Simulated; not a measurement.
# C6H4O2S: results and run times by method

C6H4O2S (SMILES O=Cc1csc(C=O)c1) has 13 atoms, and is taken here as neutral and with spin multiplicity 1. A run at the CCSD(T)/def2-SVP level (150 basis functions) took 1.7 min, on 2 threads of an Arm Neoverse V2.

Neighbour distances: C–S 1.71 to 1.75 Å, C–O 1.21 Å, C–C 1.38 to 1.48 Å, C–H 1.09 to 1.12 Å. Single points, computed with an electronic-structure code. Each one ran with 2 threads of an Arm Neoverse V2.
- MP2 (def2-TZVPP, 346 functions; 13 frozen orbitals): 25 s; energy −778.48364 hartree, correlation energy −1.56027 hartree
- CCSD(T) (def2-SVP, 150 functions; 13 frozen orbitals): 1.7 min; energy −777.69907 hartree, correlation energy −1.35378 hartree

No cost ratio is given, since the runs differ in settings.

Another geometry was used too. Neighbour distances: C–S 1.70 to 1.74 Å, C–O 1.20 Å, C–C 1.37 to 1.46 Å, C–H 1.07 to 1.11 Å. Single point, run with an electronic-structure code. Settings: def2-SVP (150 functions); no search from other starts. r²SCAN-D4 took 4.5 s on 2 threads of an Arm Neoverse V2. Result: energy −779.02442 hartree, HOMO–LUMO gap 3.23 eV.

The CCSD(T)/def2-SVP run was launched with `dft run input.yaml --threads 2 --pin off --max-ram 5220MiB --events-out events.jsonl --progress --plain --runs-dir runs`.

Times are wall-clock times, each measured once on a shared host, where other jobs can slow it. The times of the program are those of a development build of December 2026. Unless noted, its times include a search for a lower state from other starts. Results belong to these settings; their convergence is not shown here.
